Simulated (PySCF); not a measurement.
# How long does PBE0 take for C7H5NS?

C7H5NS (SMILES S=C=Nc1ccccc1) has 14 atoms, and is taken here as neutral and with spin multiplicity 1. An NMR calculation at the PBE0/pcSseg-2 level (401 basis functions) finished in 4.0 min in PySCF, on 2 threads of an Intel Xeon at 2.5 GHz. Every run below took under five minutes.

Neighbour distances: C–S 1.57 Å, C–N 1.19 to 1.37 Å, C–C 1.38 to 1.39 Å, C–H 1.08 Å. NMR calculations, computed with PySCF 2.14.0 (with in-house routines). Settings: pcSseg-2 (401 functions); density fitting. Each one ran with 2 threads of an Intel Xeon at 2.5 GHz.
- KT3: 3.3 min; mean C shielding 55.3 ppm, mean H shielding 24.37 ppm, HOMO–LUMO gap 3.72 eV
- B97-2: 3.5 min; mean C shielding 48.2 ppm, mean H shielding 24.15 ppm, HOMO–LUMO gap 5.14 eV
- PBE0 (also field gradients and fields on a grid): 4.0 min; mean C shielding 45.9 ppm, mean H shielding 23.96 ppm, HOMO–LUMO gap 5.39 eV
- ωB97X-D: 4.2 min; mean C shielding 44.0 ppm, mean H shielding 24.05 ppm, HOMO–LUMO gap 8.68 eV

With matching settings and hardware, ωB97X-D took about 1.3 times as long as KT3. No ratio to KT3 is drawn for PBE0, since the runs differ in settings.

Each time is the wall time of a single run on a host shared with other jobs, which makes it rough. The results hold for the settings shown, and need not be converged.
